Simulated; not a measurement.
# AlSi2H4O: results and run times by method

AlSi2H4O has 8 atoms, and is taken here as neutral and with spin multiplicity 2. A run at the r²SCAN-D4/def2-SVP level (88 basis functions) finished in 3.6 s, on 2 threads of an Intel Xeon Platinum 8259CL (Cascade Lake). Every run below took under ten seconds.

Neighbour distances include: Si–Si 2.26 Å, Al–Si 2.89 Å, Si–O 1.58 Å, Al–O 1.78 Å. Single points, run with an electronic-structure code. Settings: unrestricted. Each run used 2 threads of an Intel Xeon Platinum 8259CL (Cascade Lake).

| Method | Basis | Energy (hartree) | Wall time | Notes |
| --- | --- | --- | --- | --- |
| r²SCAN-D4 | def2-SVP (88 functions) | −898.53914 | 3.6 s | no search from other starts |
| HF | STO-3G (36 functions) | −886.26390 | 1.2 s |  |

No cost ratio is given, since the runs differ in settings. ⟨S²⟩ of the unrestricted determinant reaches 1.13, against 0.75 for a pure spin state.

The r²SCAN-D4/def2-SVP run was launched with `dft run input.yaml --threads 2 --pin off --max-ram 4350MiB --events-out events.jsonl --progress --plain --runs-dir runs`.

Times are wall-clock times, each measured once on a host shared with other jobs, which makes it rough. The times of the program are those of a development build of December 2026. Unless noted, its times include a search for a lower state from other starts. The results hold for the settings shown, and need not be converged.
